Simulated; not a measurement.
# CHAlO: results and run times by method

CHAlO has 4 atoms, and is taken here as neutral and with spin multiplicity 5, which need not be its ground state. A run at the CCSD(T)/def2-QZVPP level (214 basis functions) needed 52 s, on 4 threads of an Arm Neoverse V2.

Neighbour distances: Al–O 1.60 Å, Al–C 1.86 Å, C–H 1.08 Å. Single points, run with an electronic-structure code.

| Method | Basis | Energy (hartree) | Correlation energy (hartree) | Dipole (D) | Wall time | Hardware | Notes |
| --- | --- | --- | --- | --- | --- | --- | --- |
| PBE | cc-pVDZ (51 functions) | −355.82004 | – | – | 8.0 s | 1 thread, AMD EPYC | unrestricted |
| B97M-V | cc-pVDZ (51 functions) | −356.01556 | – | – | 10 s | 1 thread, AMD EPYC | unrestricted |
| r²SCAN | cc-pVDZ (51 functions) | −356.01237 | – | 1.91 | 9.0 s | 1 thread, AMD EPYC | unrestricted; also forces |
| HF | cc-pVDZ (51 functions) | −355.04599 | – | – | 2.7 s | 1 thread, AMD EPYC | unrestricted |
| B3LYP | cc-pVDZ (51 functions) | −356.11179 | – | – | 4.0 s | 1 thread, AMD EPYC | unrestricted |
| HSE06 | cc-pVTZ (108 functions) | −355.89870 | – | – | 4.9 s | 1 × NVIDIA H100 + 2 threads, AMD EPYC 7R13 (Zen 3) | unrestricted |
| r²SCAN0 | cc-pVDZ (51 functions) | −355.99797 | – | – | 8.5 s | 1 thread, AMD EPYC | unrestricted |
| B2PLYP | cc-pVDZ (51 functions) | −355.86715 | – | – | 5.0 s | 1 thread, AMD EPYC | 7 frozen orbitals; unrestricted |
| RPA@PBE | cc-pVDZ (51 functions) | −355.51236 | −0.48936 | – | 13 s | 1 thread, AMD EPYC | 7 frozen orbitals; unrestricted |
| SC-NEVPT2(4,9) | 6-31G (33 functions) | −355.13086 | – | – | 21 s | 1 thread, AMD EPYC | frozen core; restricted open-shell; density fitting; also forces |
| CCSD(T) | cc-pVDZ (51 functions) | −355.35556 | −0.30957 | – | 32 s | 1 thread, AMD EPYC | 7 frozen orbitals; unrestricted; also forces |
| CCSD(T) | def2-QZVPP (214 functions) | −355.54328 | −0.41890 | – | 52 s | 4 threads, Arm Neoverse V2 | 7 frozen orbitals; unrestricted |
| CCSDT(Q) | cc-pVDZ (51 functions) | −355.35749 | −0.31149 | – | 3.1 min | 1 thread, AMD EPYC | 7 frozen orbitals; unrestricted |

No ratio to PBE/cc-pVDZ is drawn for the higher levels, because of different hardware or settings or searches for a lower state. CCSDT(Q)/cc-pVDZ lies 1.93 millihartree below CCSD(T)/cc-pVDZ.

The CCSD(T)/def2-QZVPP run was launched with `dft run in.yaml --threads 4 --pin off --events-out ev --progress --plain --max-ram 9574MiB`.

Each time is the wall time of a single run on a shared host, where other jobs can slow it. Other jobs may have used the GPU too. The program was a development build of December 2026, and later builds may differ in speed. Unless noted, its times include a search for a lower state from other starts. Results belong to these settings; their convergence is not shown here.
